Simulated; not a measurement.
# What PBE and PBE0 cost for C10H24F2N6Zr

C10H24F2N6Zr has 43 atoms, and is taken here as neutral and with spin multiplicity 3, which need not be its ground state. A run at the PBE0-D4/def2-TZVP level (742 basis functions) took 16 s, on one NVIDIA H100 GPU and 2 threads of an AMD EPYC 7R13 (Zen 3). Every run below took under a minute.

Neighbour distances include: Zr–F 1.95 Å, Zr–N 2.25 to 2.26 Å, Zr–C 2.71 Å, C–N 1.35 to 1.45 Å. Single points, run with an electronic-structure code. Settings: def2-TZVP (742 functions); unrestricted; no search from other starts; density fitting; core potential. Hardware for each run: one NVIDIA H100 GPU and 2 threads of an AMD EPYC 7R13 (Zen 3).

| Method | Energy (hartree) | Wall time | Notes |
| --- | --- | --- | --- |
| PBE-D4 | −970.20193 | 18 s | started from an earlier run |
| r²SCAN-D4 | −970.78865 | 22 s | started from an earlier run |
| PBE0-D4 | −970.21205 | 16 s |  |

No ratio to PBE-D4 is drawn for r²SCAN-D4 or PBE0-D4, because of different settings or a start from an earlier run.

The PBE0-D4 run was launched with `dft run in.yaml --threads 2 --pin off --events-out ev --progress --plain --max-ram 32768MiB --backend cuda --devices 0, --max-vram 18GiB`.

Each time is the wall time of a single run on a host shared with other jobs, which makes it rough. Other jobs may have used the GPU too. The program was a development build of December 2026, and later builds may differ in speed. Results belong to these settings; their convergence is not shown here.
